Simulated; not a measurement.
# How long does r²SCAN take for TiIn16O24?

The system is a supercell of composition TiIn16O24 with a charge of +1 per cell. A run at the r²SCAN level (41 atoms, 1×1×1 shifted k mesh) finished in 13 s, on 8 threads of an Intel Xeon 6975P-C (Granite Rapids). Every run below took under a minute.

Cell: 41 atoms, edges of 8.910 Å, angles of 109.5°, 13.28 Å³ per atom. Single points with forces, computed with an electronic-structure code. Settings: a 1×1×1 shifted k mesh; spin-polarised; total moment held. Each one ran with 8 threads of an Intel Xeon 6975P-C (Granite Rapids).

| Method | Basis | Gap (eV) | Largest force (eV/Å) | Net moment (μB) | Wall time |
| --- | --- | --- | --- | --- | --- |
| LDA | PAW (an earlier set), 420 eV | 0.18 | – | 1.00 | 6.9 s |
| PBE | PAW (an earlier set), 550 eV | 0.30 | 0.006 | 1.00 | 9.2 s |
| r²SCAN | PAW (an earlier set), 500 eV | 0.58 | 0.330 | 1.00 | 13 s |

No ratio to PBE is drawn for r²SCAN, since the runs differ in settings.

The r²SCAN run was launched with `dft run input.yaml --threads 8 --pin off --max-ram 18841MiB --backend cpu --events-out ev --progress --plain --runs-dir out`.

Each time is the wall time of a single run on a host shared with other jobs, which makes it rough. The program was a development build of December 2026, and later builds may differ in speed. With spin, its times can include a search for a lower state. Gaps lie between the cell's highest filled and lowest empty level on the k mesh. The 1×1×1 mesh is coarse, and a denser one would cost more. Some runs may not have reached the lowest state. The results hold for the settings shown, and need not be converged.
